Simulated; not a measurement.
# The cost of calculations on Ca5Cd3F16

The system is a periodic cell of composition Ca5Cd3F16. A run at the r²SCAN level (96 atoms, 1×1×1 shifted k mesh) needed 7.2 s, on one NVIDIA GB300 GPU and 8 threads of an Arm Neoverse V2. Every run below took under ten seconds.

Cell: 96 atoms, space group Pm, edges of 10.818 Å, angles of 90°, 13.19 Å³ per atom. Single point with forces, populations and analysis of states, computed with an electronic-structure code. Settings: plane waves to 500 eV with PAW; a 1×1×1 shifted k mesh; no spin polarisation; symmetry off. r²SCAN took 7.2 s on one NVIDIA GB300 GPU and 8 threads of an Arm Neoverse V2. Result: gap 5.95 eV, largest force 0.042 eV/Å.

Starting cell: 96 atoms, space group P1, edges of 10.814 Å, angles of 90°, 13.17 Å³ per atom. Relaxation of the atoms and part of the cell, run with an electronic-structure code. Further output: populations. Settings: plane waves to 420 eV with PAW; a 1×1×1 shifted k mesh; no spin polarisation; symmetry off. PBEsol took 7.3 s on one NVIDIA GB300 GPU and 8 threads of an Arm Neoverse V2. Result: relaxed volume 13.19 Å³/atom, gap 5.10 eV.

The r²SCAN run was launched with `dft run in.yaml --threads 8 --pin off --max-ram 118750MiB --runs-dir r --events-out ev --progress --plain --backend cuda --devices 0,`.

Times are wall-clock times, each measured once on a host shared with other jobs, which makes it rough. Other jobs may have used the GPU too. The program was a development build of December 2026, and later builds may differ in speed. Gaps are read on the k mesh, which can miss the band edges. Results belong to these settings; their convergence is not shown here.
